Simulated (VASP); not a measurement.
# KIr3 at 2 levels of theory: results, times and hardware

The system is a crystal of composition KIr3. A relaxation of cell and atoms at the r²SCAN level (4 atoms, 4×4×4 k mesh) finished in 3.4 min in VASP, with 1 MPI rank on an Intel Xeon. Every run below took under five minutes.

Starting cell: 4 atoms, space group Pm-3m, edges of 4.220 Å, angles of 90°, 18.79 Å³ per atom. Relaxations of cell and atoms, run with VASP 6.6.1. Settings: a 4×4×4 k mesh; no spin polarisation.

| Method | Basis | Relaxed volume (Å³/atom) | Gap (eV) | Wall time | Hardware |
| --- | --- | --- | --- | --- | --- |
| PBE | PAW (Ir, K_sv), 500 eV | 16.95 | none | 67 s | 1 MPI rank, Intel Xeon (Emerald Rapids) |
| r²SCAN | PAW (Ir, K_sv), 600 eV | 16.65 | none | 3.4 min | 1 MPI rank, Intel Xeon |

No ratio is drawn from the two times, since the runs differ in hardware and settings. The time of r²SCAN includes a first step with PBE, which took 13 s.

Each step of the r²SCAN run was launched with `mpirun -np 1 vasp_std > vasp.out`.

Each time is the wall time of a single run on a host shared with other jobs, which makes it rough. Results belong to these settings; their convergence is not shown here.
